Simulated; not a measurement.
# What PBE and r²SCAN cost for VO2F

The system is a crystal of composition VO2F. A run at the r²SCAN level (16 atoms, 3×4×4 k mesh) finished in 29 s, on 1 thread of an AMD EPYC 9R45 (Zen 5).

Cell: 16 atoms, space group P2_1/c, edges of 7.101, 5.323 and 5.745 Å, angles of 90°, 99.1° and 90°, 13.40 Å³ per atom. Single points with forces, stress, populations and field gradients, computed with an electronic-structure code. Settings: a 3×4×4 k mesh; no spin polarisation. Hardware for each run: 1 thread of an AMD EPYC 9R45 (Zen 5).
- PBE (plane waves to 420 eV with PAW): 11 s; gap 1.63 eV, pressure −4.7 GPa, largest force 1.152 eV/Å
- r²SCAN (plane waves to 500 eV with PAW): 29 s; gap 1.85 eV, pressure −9.5 GPa, largest force 1.619 eV/Å

No cost ratio is given, since the runs differ in settings. The forces show that the atoms are well away from equilibrium.

The r²SCAN run was launched with `dft run input.yaml --threads 1 --pin off --max-ram 2560MiB --backend cpu --events-out ev --progress --plain --runs-dir out`.

Each time is the wall time of a single run on a shared host, where other jobs can slow it. The program was a development build of December 2026, and later builds may differ in speed. Gaps are read on the k mesh, which can miss the band edges. The results hold for the settings shown, and need not be converged.
